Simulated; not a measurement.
# Timings for CH9B7: PBE, RPA@PBE and more

CH9B7 has 17 atoms, and is taken here with a charge of −2 and with spin multiplicity 1. A run at the RPA@PBE/def2-SVPD level (232 basis functions) took 12 s, on 4 threads of an Arm Neoverse V1, building on an earlier run. Every run below took under a minute.

Neighbour distances: B–C 1.62 Å, B–B 1.66 to 1.83 Å, C–H 1.11 Å, B–H 1.23 Å. Single points, computed with an electronic-structure code. Settings: no search from other starts. Each one ran with 4 threads of an Arm Neoverse V1.

| Method | Basis | Energy (hartree) | Correlation energy (hartree) | HOMO–LUMO gap (eV) | Wall time | Notes |
| --- | --- | --- | --- | --- | --- | --- |
| BLYP-D4 | def2-TZVPD (377 functions) | −217.43271 | – | 2.01 | 8.5 s | started from an earlier run |
| PBE-D4 | def2-TZVPD (377 functions) | −217.23257 | – | 2.10 | 9.5 s | started from an earlier run; also forces |
| r²SCAN-D4 | def2-TZVPD (377 functions) | −217.42698 | – | 2.81 | 13 s | started from an earlier run |
| HF | STO-3G (49 functions) | −212.96393 | – | 18.76 | 0.26 s |  |
| BHLYP-D4 | def2-TZVPD (377 functions) | −217.42974 | – | 4.78 | 14 s | started from an earlier run |
| PBE0-D4 | def2-TZVPD (377 functions) | −217.28868 | – | 3.55 | 13 s | started from an earlier run |
| B2PLYP | def2-TZVPD (377 functions) | −217.30585 | – | – | 29 s | 8 frozen orbitals; started from an earlier run |
| MP2 | def2-SVPD (232 functions) | −216.52990 | −0.88928 | – | 6.0 s | 8 frozen orbitals; started from an earlier run |
| RPA@PBE | def2-SVPD (232 functions) | −217.05639 | −1.46246 | – | 12 s | 8 frozen orbitals; started from an earlier run |

No ratio to PBE-D4/def2-TZVPD is drawn for the higher levels, since the runs differ in settings. The highest filled level lies above zero in at least one run, where the extra charge is then held only by the finite basis.

The RPA@PBE/def2-SVPD run was launched with `dft run in.yaml --threads 4 --pin off --events-out ev --progress --plain --max-ram 4787MiB`.

Each time is the wall time of a single run on a shared host, where other jobs can slow it. The times of the program are those of a development build of December 2026. The results hold for the settings shown, and need not be converged.
